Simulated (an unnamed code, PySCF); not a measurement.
How long does CCSD(T) take for SiF?

SiF has 2 atoms, and is taken here with a charge of +1 and with spin multiplicity 1. A run at the CCSD(T)/def2-QZVPP level (127 basis functions) took 7.0 s in the unnamed code, on one NVIDIA H100 GPU and 2 threads of an AMD EPYC 7R13 (Zen 3).

Neighbour distances: Si–F 1.54 Å. The geometry need not be a minimum. Single points, computed with the unnamed code.

Method         Basis                       Energy (hartree)  Correlation energy (hartree)  HOMO–LUMO gap (eV)  Wall time  Hardware                                            Notes
PBE            6-31G (22 functions)        −388.71008        –                             5.49                0.24 s     1 thread, Arm Neoverse V2
r²SCAN         6-31G (22 functions)        −388.87605        –                             –                   0.63 s     1 thread, Arm Neoverse V2
HF             6-31G* (34 functions)       −388.08849        –                             14.22               0.12 s     1 thread, Arm Neoverse V1
B3LYP          6-31G (22 functions)        −388.96933        –                             –                   0.27 s     1 thread, Arm Neoverse V2
PBE0           6-31G (22 functions)        −388.72868        –                             7.68                0.24 s     1 thread, Arm Neoverse V2
ωB97M-V        6-31G (22 functions)        −388.92056        –                             12.15               0.99 s     1 thread, Arm Neoverse V2
B2PLYP         6-31G (22 functions)        −388.73755        –                             –                   0.36 s     1 thread, Arm Neoverse V2                           6 frozen orbitals
MP2            cc-pVDZ (32 functions)      −388.34365        −0.24882                      –                   0.24 s     1 thread, Arm Neoverse V2                           6 frozen orbitals
RPA@PBE        6-31G (22 functions)        −388.25174        −0.26222                      –                   0.39 s     1 thread, Arm Neoverse V2                           6 frozen orbitals
MRCISD+Q(2,2)  6-31G (22 functions)        −388.18951        –                             –                   0.57 s     1 thread, Arm Neoverse V2                           frozen core
CCSD(T)        6-31G (22 functions)        −388.19108        −0.17656                      –                   0.15 s     1 thread, Arm Neoverse V2                           6 frozen orbitals
CCSD(T)        def2-QZVPP (127 functions)  −388.54287        −0.36726                      –                   7.0 s      1 × NVIDIA H100 + 2 threads, AMD EPYC 7R13 (Zen 3)  6 frozen orbitals
BCCD(T)        6-31G (22 functions)        −388.19148        −0.17695                      –                   0.18 s     1 thread, Arm Neoverse V2                           6 frozen orbitals
CCSDT(Q)       6-31G (22 functions)        −388.19187        −0.17733                      –                   0.45 s     1 thread, Arm Neoverse V2                           6 frozen orbitals
CCSDTQ         6-31G (22 functions)        −388.19176        −0.17722                      –                   3.6 s      1 thread, Arm Neoverse V2                           6 frozen orbitals
full CI        6-31G (22 functions)        −388.19173        –                             –                   20 s       1 thread, Arm Neoverse V2                           6 frozen orbitals

With matching settings and hardware, full CI/6-31G took about 5.4 times as long as CCSDTQ/6-31G. CCSDTQ/6-31G lies 0.68 millihartree below CCSD(T)/6-31G.

Neighbour distances at the start: Si–F 1.54 Å. Geometry optimisations, run with the unnamed code.

Method     Basis                      Energy (hartree)  Correlation energy (hartree)  Wall time  Hardware                                                Notes
PBE-D4     def2-TZVPP (73 functions)  −388.85075        –                             2.2 s      2 threads, Arm Neoverse V2
r²SCAN-D4  def2-TZVPP (73 functions)  −389.01570        –                             3.0 s      2 threads, Arm Neoverse V2
B3LYP-D4   def2-TZVPP (73 functions)  −389.11320        –                             1.9 s      2 threads, Arm Neoverse V2
B2PLYP     def2-TZVPP (73 functions)  −388.92782        –                             4.8 s      2 threads, Arm Neoverse V2                              6 frozen orbitals
MP2        def2-TZVPP (73 functions)  −388.48081        −0.31906                      8.4 s      1 thread, Intel Xeon at 2.5 GHz (Skylake/Cascade Lake)  6 frozen orbitals
CCSD(T)    cc-pV(T+d)Z                −388.50265        −0.34192                      12 s       2 threads, Arm Neoverse N1                              6 frozen orbitals

No ratio to PBE-D4/def2-TZVPP is drawn for the higher levels, because of different hardware or settings or possibly different numbers of steps.

Neighbour distances: Si–F 1.54 Å. Single points, computed with PySCF 2.14.0. Settings: def2-TZVPP (73 functions); density fitting. Each one ran with 1 thread of an Intel Xeon at 2.3 GHz.

Method     Energy (hartree)  Correlation energy (hartree)  HOMO–LUMO gap (eV)  Notes
PBE-D4     −388.85048        –                             5.72
r²SCAN-D4  −389.01572        –                             6.11
B3LYP-D4   −389.11320        –                             7.50
PBE-QIDH   −388.77138        –                             –                   6 frozen orbitals
MP2        −388.48073        −0.31886                      –                   6 frozen orbitals
CCSD(T)    −388.50196        −0.34009                      –                   6 frozen orbitals

MP2 gives 94 % of the correlation energy of CCSD(T).

The CCSD(T)/def2-QZVPP run was launched with:
    dft run in.yaml --threads 2 --pin off --events-out ev --progress --plain --max-ram 24576MiB --backend cuda --devices 0, --max-vram 18GiB

Times are wall-clock times, each measured once on a shared host, where other jobs can slow it. Other jobs may have used the GPU too. The times of the unnamed code are those of a development build of December 2026. Unless noted, its times include a search for a lower state from other starts. Results belong to these settings; their convergence is not shown here.
